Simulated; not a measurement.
C2MgN at 4 levels of theory: results, times and hardware

C2MgN (SMILES [C]=C=[N][Mg]) has 4 atoms, and is taken here as neutral and with spin multiplicity 2. A run at the CCSD(T)/def2-SVP level (60 basis functions) took 19 s, on 1 thread of an AMD EPYC (Zen 3). Every run below took under a minute.

Neighbour distances: Mg–N 2.10 Å, C–N 1.22 Å, C–C 1.34 Å. Single points, run with an electronic-structure code. Settings: unrestricted. Hardware for each run: 1 thread of an AMD EPYC (Zen 3).

Method   Basis                       Energy (hartree)  Correlation energy (hartree)  Dipole (D)  Wall time  Notes
PBE0     def2-TZVPD (146 functions)  −330.65895        –                             7.69        43 s       also forces
MP2      def2-TZVPP (125 functions)  −330.32665        −0.59637                      –           38 s       4 frozen orbitals
CCSD(T)  def2-SVP (60 functions)     −329.90625        −0.40229                      –           19 s       4 frozen orbitals

No ratio to PBE0/def2-TZVPD is drawn for MP2/def2-TZVPP or CCSD(T)/def2-SVP, since the runs differ in settings. ⟨S²⟩ of the unrestricted determinant reaches 1.87, against 0.75 for a pure spin state.

Another geometry was used too. Neighbour distances: Mg–N 1.92 Å, C–N 1.23 Å, C–C 1.29 Å. Single point, computed with an electronic-structure code. Settings: def2-SVP (60 functions); unrestricted; no search from other starts. r²SCAN-D4 took 5.4 s on 1 thread of an AMD EPYC (Zen 3). Result: energy −330.59679 hartree.

⟨S²⟩ of the unrestricted determinant reaches 1.67, against 0.75 for a pure spin state.

The CCSD(T)/def2-SVP run was launched with:
    dft run input.yaml --threads 1 --pin off --max-ram 2610MiB --events-out events.jsonl --progress --plain --runs-dir runs

Each time is the wall time of a single run on a shared host, where other jobs can slow it. The program was a development build of December 2026, and later builds may differ in speed. Unless noted, its times include a search for a lower state from other starts. Results belong to these settings; their convergence is not shown here.
